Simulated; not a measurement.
# How long does CAM-B3LYP take for C2H4ClFOSi?

C2H4ClFOSi (SMILES O=CC(F)[SiH2]Cl) has 10 atoms, and is taken here as neutral and with spin multiplicity 3, which need not be its ground state. A run at the CAM-B3LYP-D4/def2-mTZVP level (137 basis functions) finished in 21 s, on 4 threads of an AMD EPYC 7B13 (Zen 3).

Neighbour distances include: Si–Cl 2.04 Å, Si–C 1.91 Å, C–F 1.38 Å, C–O 1.20 Å. Single point, computed with an electronic-structure code. Settings: def2-mTZVP (137 functions); unrestricted. CAM-B3LYP-D4 took 21 s on 4 threads of an AMD EPYC 7B13 (Zen 3). Result: energy −1003.30568 hartree.

Another geometry was used too. Neighbour distances include: Si–Cl 2.12 Å, Si–C 1.96 Å, C–O 1.12 Å, C–C 1.12 Å. No bond of normal length joins C2H3ClOSi, F and H, which come within 1.38 Å. The geometry need not be a minimum. Single point, computed with an electronic-structure code. Settings: def2-SVP (112 functions); unrestricted. LC-ωPBE took 6.0 s on 4 threads of an AMD EPYC 7B13 (Zen 3). Result: energy −1002.20755 hartree.

The CAM-B3LYP-D4/def2-mTZVP run was launched with `dft run in.yaml --threads 4 --pin off --events-out ev --progress --plain --max-ram 10444MiB`.

Each time is the wall time of a single run on a host shared with other jobs, which makes it rough. The times of the program are those of a development build of December 2026. Unless noted, its times include a search for a lower state from other starts. The results hold for the settings shown, and need not be converged.
